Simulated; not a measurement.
# Mg8O8: results and run times by method

Mg8O8 has 16 atoms, and is taken here as neutral and with spin multiplicity 1. A run at the RPA@PBE/def2-SVP level (256 basis functions) needed 21 s, on 4 threads of an Arm Neoverse V2, building on an earlier run.

Neighbour distances: Mg–Mg 2.63 to 2.92 Å, Mg–O 1.93 to 2.12 Å. Single points, computed with an electronic-structure code. Each run used 4 threads of an Arm Neoverse V2.
- PBE-D4 (def2-SVP, 256 functions; no search from other starts; started from an earlier run): 10 s; energy −2200.74397 hartree, HOMO–LUMO gap 2.38 eV
- r²SCAN-D4 (def2-SVP, 256 functions; no search from other starts; started from an earlier run; also forces): 26 s; energy −2201.88327 hartree, HOMO–LUMO gap 3.06 eV
- PBE0-D4 (def2-SVP, 256 functions; no search from other starts; started from an earlier run; also forces): 19 s; energy −2200.86662 hartree, HOMO–LUMO gap 4.54 eV
- B2PLYP (cc-pVDZ, 256 functions; 16 frozen orbitals; density fitting; scalar-relativistic): 30 s; energy −2204.66386 hartree
- MP2 (def2-SVP, 256 functions; 16 frozen orbitals; no search from other starts; started from an earlier run): 12 s; energy −2197.45008 hartree, correlation energy −1.83296 hartree
- RPA@PBE (def2-SVP, 256 functions; 16 frozen orbitals; no search from other starts; started from an earlier run): 21 s; energy −2198.14321 hartree, correlation energy −2.69656 hartree

No ratio to PBE-D4/def2-SVP is drawn for the higher levels, because of different settings or a start from an earlier run.

The RPA@PBE/def2-SVP run was launched with `dft run in.yaml --threads 4 --pin off --events-out ev --progress --plain --max-ram 6963MiB`.

Times are wall-clock times, each measured once on a shared host, where other jobs can slow it. The program was a development build of December 2026, and later builds may differ in speed. Unless noted, its times include a search for a lower state from other starts. Results belong to these settings; their convergence is not shown here.
